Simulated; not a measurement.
# C2H5AlCl at 2 levels of theory: results, times and hardware

C2H5AlCl (SMILES C[CH][AlH][Cl]) has 9 atoms, and is taken here as neutral and with spin multiplicity 2. A run at the r²SCAN-D4/def2-SVP level (89 basis functions) needed 3.3 s, on 2 threads of an Arm Neoverse V1. Every run below took under ten seconds.

Neighbour distances include: Al–Cl 2.03 Å, Al–C 1.95 Å, C–C 1.49 Å, Al–H 1.54 Å. Single points, computed with an electronic-structure code. Settings: unrestricted. Each run used 2 threads of an Arm Neoverse V1.

| Method | Basis | Energy (hartree) | Wall time | Notes |
| --- | --- | --- | --- | --- |
| r²SCAN-D4 | def2-SVP (89 functions) | −781.47875 | 3.3 s | no search from other starts |
| HF | STO-3G (33 functions) | −771.37637 | 0.18 s |  |

No ratio is drawn from the two times, since the runs differ in settings.

The r²SCAN-D4/def2-SVP run was launched with `dft run input.yaml --threads 2 --pin off --max-ram 4350MiB --events-out events.jsonl --progress --plain --runs-dir runs`.

Times are wall-clock times, each measured once on a host shared with other jobs, which makes it rough. The times of the program are those of a development build of December 2026. Unless noted, its times include a search for a lower state from other starts. The results hold for the settings shown, and need not be converged.
